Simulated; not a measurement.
# How long does r²SCAN take for Sr5AlO2?

The system is a crystal of composition Sr5AlO2. A run at the r²SCAN level (8 atoms, 6×6×6 k mesh) needed 49 s, on 1 thread of an AMD EPYC 7R43 (Zen 3). Every run below took under five minutes.

Cell: 8 atoms, space group Cmmm, edges of 8.266, 8.266 and 5.357 Å, angles of 90°, 90° and 143.2°, 27.40 Å³ per atom. Single points with forces and stress, run with an electronic-structure code. Settings: a 6×6×6 k mesh; no spin polarisation. Each run used 1 thread of an AMD EPYC 7R43 (Zen 3).

| Method | Basis | Gap (eV) | Pressure (GPa) | Largest force (eV/Å) | Wall time | Notes |
| --- | --- | --- | --- | --- | --- | --- |
| PBE | PAW, 420 eV | none | 0.0 | 0.006 | 3.1 min | also bands on a path, DOS, Bader charges, populations and fields on a grid |
| r²SCAN | PAW, 500 eV | none | −0.6 | 0.051 | 49 s |  |

No ratio is drawn from the two times, since the runs differ in settings.

The r²SCAN run was launched with `dft run input.yaml --threads 1 --pin off --max-ram 2560MiB --backend cpu --events-out ev --progress --plain --runs-dir out`.

Times are wall-clock times, each measured once on a host shared with other jobs, which makes it rough. The times of the program are those of a development build of December 2026. Results belong to these settings; their convergence is not shown here.
